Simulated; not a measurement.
# Timings for GeSe2: PBE, PBE0 and more

GeSe2 has 3 atoms, and is taken here with a charge of −1 and with spin multiplicity 2. A run at the PBE0-D4/def2-TZVPD level (168 basis functions) needed 5.5 s, on 4 threads of an Arm Neoverse V2, building on an earlier run. Every run below took under ten seconds.

Neighbour distances: Se–Se 2.43 Å, Ge–Se 2.35 Å. Single points, computed with an electronic-structure code. Settings: def2-TZVPD (168 functions); unrestricted; no search from other starts; started from an earlier run. Each run used 4 threads of an Arm Neoverse V2.

| Method | Energy (hartree) | Wall time |
| --- | --- | --- |
| PBE-D4 | −6879.19423 | 6.5 s |
| r²SCAN-D4 | −6880.18744 | 7.5 s |
| PBE0-D4 | −6879.39390 | 5.5 s |

No ratio to PBE-D4 is drawn for r²SCAN-D4 or PBE0-D4, because of a start from an earlier run. The highest filled level lies above zero in at least one run, where the extra charge is then held only by the finite basis.

The PBE0-D4 run was launched with `dft run in.yaml --threads 4 --pin off --events-out ev --progress --plain --max-ram 3916MiB`.

Times are wall-clock times, each measured once on a host shared with other jobs, which makes it rough. The times of the program are those of a development build of December 2026. Results belong to these settings; their convergence is not shown here.
